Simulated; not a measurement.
GaN2H9 at 3 levels of theory: results, times and hardware

GaN2H9 has 12 atoms, and is taken here with a charge of −1 and with spin multiplicity 2. A run at the PBE0-D4/def2-TZVPD level (209 basis functions) took 24 s, on 2 threads of an Arm Neoverse V1, building on an earlier run. Every run below took under a minute.

Neighbour distances: Ga–N 2.35 Å, Ga–H 1.60 Å, N–H 1.03 Å. Single points, run with an electronic-structure code. Settings: def2-TZVPD (209 functions); unrestricted; no search from other starts; started from an earlier run. Each run used 2 threads of an Arm Neoverse V1.

Method     Energy (hartree)  Wall time
PBE-D4     −2039.36087       9.5 s
r²SCAN-D4  −2039.71594       19 s
PBE0-D4    −2039.40524       24 s

No ratio to PBE-D4 is drawn for r²SCAN-D4 or PBE0-D4, because of a start from an earlier run. The highest filled level lies above zero in at least one run, where the extra charge is then held only by the finite basis.

The PBE0-D4 run was launched with:
    dft run in.yaml --threads 2 --pin off --events-out ev --progress --plain --max-ram 4352MiB

Each time is the wall time of a single run on a shared host, where other jobs can slow it. The times of the program are those of a development build of December 2026. The results hold for the settings shown, and need not be converged.
